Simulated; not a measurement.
# C4H8GeN2 at 3 levels of theory: results, times and hardware

C4H8GeN2 (SMILES Cc1n[c]([GeH3])c[nH]1) has 15 atoms, and is taken here as neutral and with spin multiplicity 1. A run at the CCSD(T)/def2-SVP level (156 basis functions) took 1.9 min, on 2 threads of an Arm Neoverse V2. Every run below took under five minutes.

Neighbour distances include: Ge–C 1.94 Å, C–N 1.32 to 1.39 Å, C–C 1.38 to 1.49 Å, Ge–H 1.54 to 1.55 Å. Single points, run with an electronic-structure code. Each one ran with 2 threads of an Arm Neoverse V2.
- MP2 (def2-TZVPP, 346 functions; 15 frozen orbitals): 24 s; energy −2341.79829 hartree, correlation energy −1.31467 hartree
- CCSD(T) (def2-SVP, 156 functions; 15 frozen orbitals): 1.9 min; energy −2341.10705 hartree, correlation energy −1.18113 hartree

No ratio is drawn from the two times, since the runs differ in settings.

Another geometry was used too. Neighbour distances include: Ge–C 1.92 Å, C–N 1.30 to 1.37 Å, C–C 1.37 to 1.48 Å, Ge–H 1.49 to 1.50 Å. Single point, computed with an electronic-structure code. Settings: def2-SVP (156 functions); no search from other starts. r²SCAN-D4 took 4.8 s on 2 threads of an Arm Neoverse V2. Result: energy −2343.12728 hartree, HOMO–LUMO gap 5.55 eV.

The CCSD(T)/def2-SVP run was launched with `dft run input.yaml --threads 2 --pin off --max-ram 5220MiB --events-out events.jsonl --progress --plain --runs-dir runs`.

Each time is the wall time of a single run on a shared host, where other jobs can slow it. The program was a development build of December 2026, and later builds may differ in speed. Unless noted, its times include a search for a lower state from other starts. Results belong to these settings; their convergence is not shown here.
